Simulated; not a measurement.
# Timings for C6H5N: r²SCAN, CCSD(T) and more

C6H5N (SMILES C=CC#CCC#N) has 12 atoms, and is taken here as neutral and with spin multiplicity 1. A run at the CCSD(T)/def2-SVP level (123 basis functions) took 23 s, on 2 threads of an Arm Neoverse V1. Every run below took under a minute.

Neighbour distances: C–N 1.17 Å, C–C 1.23 to 1.47 Å, C–H 1.10 to 1.11 Å. Single points, run with an electronic-structure code. Each one ran with 2 threads of an Arm Neoverse V1.
- MP2 (def2-TZVPP, 287 functions; 7 frozen orbitals): 9.9 s; energy −285.69471 hartree, correlation energy −1.12142 hartree
- CCSD(T) (def2-SVP, 123 functions; 7 frozen orbitals): 23 s; energy −285.26719 hartree, correlation energy −1.01247 hartree

No cost ratio is given, since the runs differ in settings.

Another geometry was used too. Neighbour distances: C–N 1.14 Å, C–C 1.20 to 1.45 Å, C–H 1.08 to 1.10 Å. Single point, computed with an electronic-structure code. Settings: def2-SVP (123 functions); no search from other starts. r²SCAN-D4 took 2.2 s on 2 threads of an Arm Neoverse V1. Result: energy −285.89634 hartree, HOMO–LUMO gap 4.59 eV.

The CCSD(T)/def2-SVP run was launched with `dft run input.yaml --threads 2 --pin off --max-ram 5220MiB --events-out events.jsonl --progress --plain --runs-dir runs`.

Times are wall-clock times, each measured once on a shared host, where other jobs can slow it. The program was a development build of December 2026, and later builds may differ in speed. Unless noted, its times include a search for a lower state from other starts. The results hold for the settings shown, and need not be converged.
